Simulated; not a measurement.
# The cost of calculations on Y3Cd2Ge3I

The system is a crystal of composition Y3Cd2Ge3I. A run at the r²SCAN level (9 atoms, 12×12×2 k mesh) needed 1.7 min, on 1 thread of an Intel Xeon Platinum 8488C (Sapphire Rapids).

Cell: 9 atoms, space group P3m1, edges of 4.310, 4.310 and 15.133 Å, angles of 90°, 90° and 120°, 27.04 Å³ per atom. Single points with forces and stress, computed with an electronic-structure code. Settings: a 12×12×2 k mesh; no spin polarisation. Hardware for each run: 1 thread of an Intel Xeon Platinum 8488C (Sapphire Rapids).

| Method | Basis | Gap (eV) | Pressure (GPa) | Largest force (eV/Å) | Wall time | Notes |
| --- | --- | --- | --- | --- | --- | --- |
| PBE | PAW, 420 eV | none | 0.0 | 0.003 | 3.2 min | also DOS, populations and fields on a grid |
| r²SCAN | PAW, 500 eV | none | −0.9 | 0.200 | 1.7 min |  |

No ratio is drawn from the two times, since the runs differ in settings.

The r²SCAN run was launched with `dft run input.yaml --threads 1 --pin off --max-ram 2560MiB --backend cpu --events-out ev --progress --plain --runs-dir out`.

Times are wall-clock times, each measured once on a shared host, where other jobs can slow it. The program was a development build of December 2026, and later builds may differ in speed. The results hold for the settings shown, and need not be converged.
